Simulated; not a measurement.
# How long does CCSD(T) take for CH7NSeSi?

CH7NSeSi (SMILES CN[SiH2][SeH]) has 11 atoms, and is taken here as neutral and with spin multiplicity 1. A run at the CCSD(T)/def2-TZVPP level (250 basis functions) finished in 97 s, on 4 threads of an Intel Xeon at 2.8 GHz. Every run below took under five minutes.

Neighbour distances include: Si–Se 2.30 Å, Si–N 1.71 Å, C–N 1.45 Å, Se–H 1.47 Å. Single points, computed with an electronic-structure code. Each one ran with 4 threads of an Intel Xeon at 2.8 GHz.

| Method | Basis | Energy (hartree) | Correlation energy (hartree) | HOMO–LUMO gap (eV) | Dipole (D) | Wall time | Notes |
| --- | --- | --- | --- | --- | --- | --- | --- |
| BLYP-D4 | def2-TZVPP (250 functions) | −2788.21016 | – | 4.85 | – | 1.8 s |  |
| revPBE-D4 | def2-TZVPP (250 functions) | −2787.94276 | – | 4.96 | – | 1.9 s |  |
| B97M-V | def2-TZVPP (250 functions) | −2787.68775 | – | 5.45 | – | 6.5 s |  |
| r²SCAN-D4 | def2-TZVPP (250 functions) | −2788.11673 | – | 5.55 | 2.17 | 3.7 s | also forces |
| HSE06-D4 | def2-TZVPP (250 functions) | −2787.68594 | – | 6.23 | – | 2.9 s |  |
| LC-ωPBE | def2-TZVPP (250 functions) | −2787.73581 | – | 11.81 | – | 2.4 s |  |
| PBE0-D4 | def2-TZVPP (250 functions) | −2787.69570 | – | 7.00 | – | 2.7 s |  |
| PBE-QIDH | def2-TZVPP (250 functions) | −2787.27559 | – | – | – | 4.7 s | 16 frozen orbitals |
| MP2 | def2-QZVPP (483 functions) | −2786.46061 | −1.13057 | – | – | 19 s | 16 frozen orbitals |
| RPA@PBE | def2-TZVPP (250 functions) | −2786.51851 | −1.30581 | – | – | 4.1 s | 16 frozen orbitals |
| CCSD(T) | def2-TZVPP (250 functions) | −2786.13302 | −0.86449 | – | – | 97 s | 16 frozen orbitals |

With matching settings and hardware, PBE-QIDH/def2-TZVPP took about 2.6 times as long as BLYP-D4/def2-TZVPP, RPA@PBE/def2-TZVPP about 2.3 times and CCSD(T)/def2-TZVPP about 54 times. No ratio to BLYP-D4/def2-TZVPP is drawn for r²SCAN-D4/def2-TZVPP or MP2/def2-QZVPP, since the runs differ in settings.

The CCSD(T)/def2-TZVPP run was launched with `dft run in.yaml --threads 4 --pin off --events-out ev --progress --plain --max-ram 10444MiB`.

Times are wall-clock times, each measured once on a shared host, where other jobs can slow it. The times of the program are those of a development build of December 2026. Unless noted, its times include a search for a lower state from other starts. The results hold for the settings shown, and need not be converged.
